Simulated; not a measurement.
# BH3TeS: results and run times by method

BH3TeS (SMILES B[Te]S) has 6 atoms, and is taken here as neutral and with spin multiplicity 1. A run at the CCSD(T)/def2-TZVPP level (165 basis functions) finished in 45 s, on 2 threads of an Arm Neoverse V2. Every run below took under five minutes.

Neighbour distances: Te–S 2.40 Å, B–Te 2.09 Å, S–H 1.34 Å, B–H 1.19 Å. Single points, run with an electronic-structure code. Settings: def2-TZVPP (165 functions); core potential. Each run used 2 threads of an Arm Neoverse V2.

| Method | Energy (hartree) | Correlation energy (hartree) | HOMO–LUMO gap (eV) | Wall time | Notes |
| --- | --- | --- | --- | --- | --- |
| PBE-D4 | −692.67936 | – | – | 1.7 s |  |
| r²SCAN-D4 | −692.95755 | – | – | 3.8 s |  |
| B3LYP-D4 | −693.02208 | – | – | 2.5 s |  |
| PBE0-D4 | −692.73580 | – | 5.36 | 2.2 s |  |
| ωB97M-V | −692.82526 | – | – | 8.0 s |  |
| CCSD(T) | −691.77236 | −0.77912 | – | 45 s | 10 frozen orbitals |

With matching settings and hardware, r²SCAN-D4 took about 2.2 times as long as PBE-D4, ωB97M-V about 4.7 times and CCSD(T) about 26 times.

Neighbour distances at the start: Te–S 2.47 Å, B–Te 2.11 Å, S–H 1.36 Å, B–H 1.21 to 1.22 Å. Geometry optimisations, run with an electronic-structure code. Settings: def2-TZVP (136 functions); core potential.

| Method | Energy (hartree) | Correlation energy (hartree) | Dipole (D) | Wall time | Hardware |
| --- | --- | --- | --- | --- | --- |
| PBE0-D4 | −692.73475 | – | 1.04 | 31 s | 1 thread, AMD EPYC 9R45 (Zen 5) |
| MP2 | −691.72574 | −0.73367 | – | 4.5 min | 1 thread, Arm Neoverse N1 |

No cost ratio is given, since the runs differ in hardware.

The CCSD(T)/def2-TZVPP run was launched with `dft run in.yaml --threads 2 --pin off --events-out ev --progress --plain --max-ram 4352MiB`.

Times are wall-clock times, each measured once on a host shared with other jobs, which makes it rough. The program was a development build of December 2026, and later builds may differ in speed. Unless noted, its times include a search for a lower state from other starts. Results belong to these settings; their convergence is not shown here.
